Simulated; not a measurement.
# GaBH4S2O: results and run times by method

GaBH4S2O has 9 atoms, and is taken here with a charge of +1 and with spin multiplicity 2. A run at the B97M-V/aug-cc-pVTZ level (343 basis functions) needed 50 s, on 4 threads of an AMD EPYC 7B13 (Zen 3). Every run below took under a minute.

Neighbour distances include: Ga–S 2.29 to 2.50 Å, S–S 2.09 Å, B–S 1.85 Å, B–O 1.33 Å. Single points, computed with an electronic-structure code. Settings: unrestricted. Hardware for each run: 4 threads of an AMD EPYC 7B13 (Zen 3).
- revPBE-D3(BJ)-ATM (def2-SVPD, 167 functions; also forces): 7.0 s; energy −2822.62637 hartree
- B97M-V (aug-cc-pVTZ, 343 functions): 50 s; energy −2823.00795 hartree

No cost ratio is given, since the runs differ in settings.

The B97M-V/aug-cc-pVTZ run was launched with `dft run in.yaml --threads 4 --pin off --events-out ev --progress --plain --max-ram 10444MiB`.

Each time is the wall time of a single run on a host shared with other jobs, which makes it rough. The program was a development build of December 2026, and later builds may differ in speed. Unless noted, its times include a search for a lower state from other starts. Results belong to these settings; their convergence is not shown here.
